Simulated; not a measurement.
# The cost of calculations on C6H4OS

C6H4OS (SMILES C#Cc1csc(O)c1) has 12 atoms, and is taken here as neutral and with spin multiplicity 1. A run at the r²SCAN-D4/def2-SVP level (136 basis functions) took 0.82 s, on 4 threads of an Intel Xeon 6975P-C (Granite Rapids). Every run below took under ten seconds.

Neighbour distances include: C–S 1.72 to 1.74 Å, C–O 1.35 Å, C–C 1.20 to 1.43 Å, O–H 0.96 Å. Single points, computed with an electronic-structure code. Each run used 4 threads of an Intel Xeon 6975P-C (Granite Rapids).
- r²SCAN-D4 (def2-SVP, 136 functions; no search from other starts): 0.82 s; energy −703.82186 hartree
- HF (STO-3G, 48 functions): 0.14 s; energy −693.65696 hartree

No cost ratio is given, since the runs differ in settings.

The r²SCAN-D4/def2-SVP run was launched with `dft run input.yaml --threads 4 --pin off --max-ram 7830MiB --events-out events.jsonl --progress --plain --runs-dir runs`.

Times are wall-clock times, each measured once on a host shared with other jobs, which makes it rough. The program was a development build of December 2026, and later builds may differ in speed. Unless noted, its times include a search for a lower state from other starts. Results belong to these settings; their convergence is not shown here.
